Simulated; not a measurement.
BPHF at 3 levels of theory: results, times and hardware

BPHF (SMILES FB=P) has 4 atoms, and is taken here as neutral and with spin multiplicity 1. A run at the CCSD(T)/def2-TZVPP level (118 basis functions) took 13 s, on 1 thread of an AMD EPYC (Zen 3). Every run below took under a minute.

Neighbour distances: B–P 1.73 Å, B–F 1.28 Å, P–H 1.44 Å. Single points, computed with an electronic-structure code. Each run used 1 thread of an AMD EPYC (Zen 3).

Method   Basis                       Energy (hartree)  Correlation energy (hartree)  HOMO–LUMO gap (eV)  Dipole (D)  Wall time  Notes
PBE0     def2-TZVPD (129 functions)  −466.45449        –                             5.77                1.11        5.4 s      also forces
CCSD(T)  def2-TZVPP (118 functions)  −466.03829        −0.52602                      –                   –           13 s       7 frozen orbitals

No ratio is drawn from the two times, since the runs differ in settings.

Another geometry was used too. Neighbour distances: B–P 1.71 Å, B–F 1.29 Å, P–H 1.37 Å. Single point, computed with an electronic-structure code. Settings: def2-SVP (51 functions); no search from other starts. r²SCAN-D4 took 1.9 s on 1 thread of an AMD EPYC (Zen 3). Result: energy −466.35699 hartree, HOMO–LUMO gap 3.57 eV.

The CCSD(T)/def2-TZVPP run was launched with:
    dft run input.yaml --threads 1 --pin off --max-ram 2610MiB --events-out events.jsonl --progress --plain --runs-dir runs

Each time is the wall time of a single run on a shared host, where other jobs can slow it. The times of the program are those of a development build of December 2026. Unless noted, its times include a search for a lower state from other starts. The results hold for the settings shown, and need not be converged.
